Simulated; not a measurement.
# How long does MP2 take for Al2BNF?

Al2BNF (SMILES [F][Al][N]=[B][Al]) has 5 atoms, and is taken here as neutral and with spin multiplicity 2. A run at the MP2/def2-TZVPP level (177 basis functions) finished in 4.4 min, on 1 thread of an Arm Neoverse N1. Every run below took under five minutes.

Neighbour distances: Al–F 1.67 Å, Al–N 1.78 Å, Al–B 2.21 Å, B–N 1.28 Å. Single points, run with an electronic-structure code. Settings: unrestricted. Hardware for each run: 1 thread of an Arm Neoverse N1.
- PBE0 (def2-TZVPD, 200 functions; also forces): 76 s; energy −664.01981 hartree, dipole 3.00 D
- MP2 (def2-TZVPP, 177 functions; 13 frozen orbitals): 4.4 min; energy −663.20009 hartree, correlation energy −0.62464 hartree
- CCSD(T) (def2-SVP, 78 functions; 13 frozen orbitals): 55 s; energy −662.72113 hartree, correlation energy −0.53831 hartree

No ratio to PBE0/def2-TZVPD is drawn for MP2/def2-TZVPP or CCSD(T)/def2-SVP, since the runs differ in settings. ⟨S²⟩ of the unrestricted determinant reaches 0.98, against 0.75 for a pure spin state. The T1 diagnostic reaches 0.046, so coupled cluster is less dependable here than usual.

Another geometry was used too. Neighbour distances: Al–F 1.68 Å, Al–N 1.81 Å, Al–B 2.12 Å, B–N 1.27 Å. Single point, computed with an electronic-structure code. Settings: def2-SVP (78 functions); unrestricted; no search from other starts. r²SCAN-D4 took 10 s on 1 thread of an Arm Neoverse N1. Result: energy −663.90705 hartree.

The MP2/def2-TZVPP run was launched with `dft run input.yaml --threads 1 --pin off --max-ram 2610MiB --events-out events.jsonl --progress --plain --runs-dir runs`.

Each time is the wall time of a single run on a shared host, where other jobs can slow it. The program was a development build of December 2026, and later builds may differ in speed. Unless noted, its times include a search for a lower state from other starts. The results hold for the settings shown, and need not be converged.
